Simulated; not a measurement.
# The cost of calculations on SnI2

The system is a crystal of composition SnI2. A run at the G₀W₀@PBE level (3 atoms, 6×6×2 k mesh) took 1.7 min, on one NVIDIA H100 GPU and 2 threads of an AMD EPYC 7R13 (Zen 3). Every run below took under five minutes.

Cell: 3 atoms, space group P-3m1, edges of 4.478, 4.478 and 7.013 Å, angles of 90°, 90° and 120°, 40.59 Å³ per atom. Single points, run with an electronic-structure code. Settings: no spin polarisation.

| Method | Basis | k mesh | Gap (eV) | Pressure (GPa) | Largest force (eV/Å) | Wall time | Hardware | Notes |
| --- | --- | --- | --- | --- | --- | --- | --- | --- |
| PBE | PAW, 420 eV | 6×6×4 | 1.72 | 1.3 | 0.041 | 3.0 s | 4 threads, Arm Neoverse N1 | also forces, stress and fields on a grid |
| r²SCAN | PAW, 500 eV | 6×6×4 | 2.01 | 0.7 | 0.012 | 5.9 s | 4 threads, Arm Neoverse N1 | also forces and stress |
| HSE06 | PAW, 420 eV | 6×6×2 | 2.32 | 0.7 | 0.078 | 47 s | 4 threads, Arm Neoverse N1 | also forces and stress |
| HSE06 | PAW, 420 eV | 6×6×4 | 2.32 | 0.7 | 0.076 | 2.8 min | 2 threads, Arm Neoverse V2 | also forces, stress, bands on a path and fields on a grid |
| G₀W₀@HSE06 | PAW, 420 eV | 6×6×2 | 2.84 | – | – | 2.0 min | 1 × NVIDIA H100 + 2 threads, AMD EPYC 7R13 (Zen 3) | 667 empty bands; screening to 180 eV; contour deformation |
| G₀W₀@PBE | PAW, 420 eV | 6×6×2 | 2.58 | – | – | 1.7 min | 1 × NVIDIA H100 + 2 threads, AMD EPYC 7R13 (Zen 3) | 1295 empty bands; screening to 260 eV; contour deformation |
| G₀W₀@PBE0 | PAW, 420 eV | 6×6×2 | 3.02 | – | – | 2.1 min | 1 × NVIDIA H100 + 2 threads, AMD EPYC 7R13 (Zen 3) | 667 empty bands; screening to 180 eV; contour deformation |

No ratio to PBE is drawn for the higher levels, since the runs differ in hardware or settings. From PBE to HSE06 (6×6×4 mesh) the gap goes from 1.72 to 2.32 eV. The 2.84 eV of G₀W₀@HSE06 is a quasiparticle gap; its starting point has 2.32 eV.

The HSE06 (6×6×4 mesh) run was launched with `dft run input.yaml --threads 2 --pin off --max-ram 2211MiB --backend cpu --events-out ev --progress --plain --runs-dir out`.

Times are wall-clock times, each measured once on a shared host, where other jobs can slow it. Other jobs may have used the GPU too. The times of the program are those of a development build of December 2026. Gaps are read on the k mesh, which can miss the band edges. The results hold for the settings shown, and need not be converged.
